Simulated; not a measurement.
# How long does CCSD(T) take for C2H12AlNSi2?

C2H12AlNSi2 (SMILES C[CH2][AlH][N]([SiH3])[SiH3]) has 18 atoms, and is taken here as neutral and with spin multiplicity 1. A run at the CCSD(T)/def2-SVP level (156 basis functions) needed 25 s, on 4 threads of an Arm Neoverse V1.

Neighbour distances include: Si–N 1.77 Å, Al–N 1.83 Å, Al–C 1.97 Å, C–C 1.54 Å. Single points, computed with an electronic-structure code. Hardware for each run: 4 threads of an Arm Neoverse V1.

| Method | Basis | Energy (hartree) | Correlation energy (hartree) | Wall time | Notes |
| --- | --- | --- | --- | --- | --- |
| MP2 | def2-TZVPP (387 functions) | −958.01591 | −0.90311 | 11 s | 18 frozen orbitals |
| CCSD(T) | def2-SVP (156 functions) | −957.50856 | −0.83948 | 25 s | 18 frozen orbitals |

No ratio is drawn from the two times, since the runs differ in settings.

Another geometry was used too. Neighbour distances include: Si–N 1.74 Å, Al–N 1.82 Å, Al–C 2.00 Å, C–C 1.54 Å. Single point, computed with an electronic-structure code. Settings: def2-SVP (156 functions); no search from other starts. r²SCAN-D4 took 2.5 s on 4 threads of an Arm Neoverse V1. Result: energy −959.12677 hartree.

The CCSD(T)/def2-SVP run was launched with `dft run input.yaml --threads 4 --pin off --max-ram 7830MiB --events-out events.jsonl --progress --plain --runs-dir runs`.

Times are wall-clock times, each measured once on a shared host, where other jobs can slow it. The program was a development build of December 2026, and later builds may differ in speed. Unless noted, its times include a search for a lower state from other starts. The results hold for the settings shown, and need not be converged.
